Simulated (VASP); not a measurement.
# LaTiO3: results and run times by method

The system is a slab of composition LaTiO3. A run at the r²SCAN level (5 atoms, 5×5×1 shifted k mesh) took 22 min in VASP, with 1 MPI rank on an Intel Xeon 6975P-C (Granite Rapids).

Cell: 5 atoms, edges of 3.836, 3.935 and 19.015 Å, angles of 90°, 90° and 89.8°. Single points with forces and stress, run with VASP 6.6.1. Settings: plane waves to 520 eV with PAW (La, O, Ti_sv); a 5×5×1 shifted k mesh. Each one ran with 1 MPI rank on an Intel Xeon 6975P-C (Granite Rapids).
- LDA (no spin polarisation; also fields on a grid): 3.9 min; no gap, largest force 3.470 eV/Å
- r²SCAN (spin-polarised; also populations): 22 min; no gap, largest force 3.943 eV/Å, net moment 0.36 μB

No cost ratio is given, since the runs differ in settings. The forces show that the atoms are well away from equilibrium. The time of r²SCAN includes a first step with PBE, which took 3.5 min. A busy host probably lengthened the run of r²SCAN.

Each step of the r²SCAN run was launched with `mpirun -np 1 vasp_std > vasp.out`.

Each time is the wall time of a single run on a shared host, where other jobs can slow it. Results belong to these settings; their convergence is not shown here.
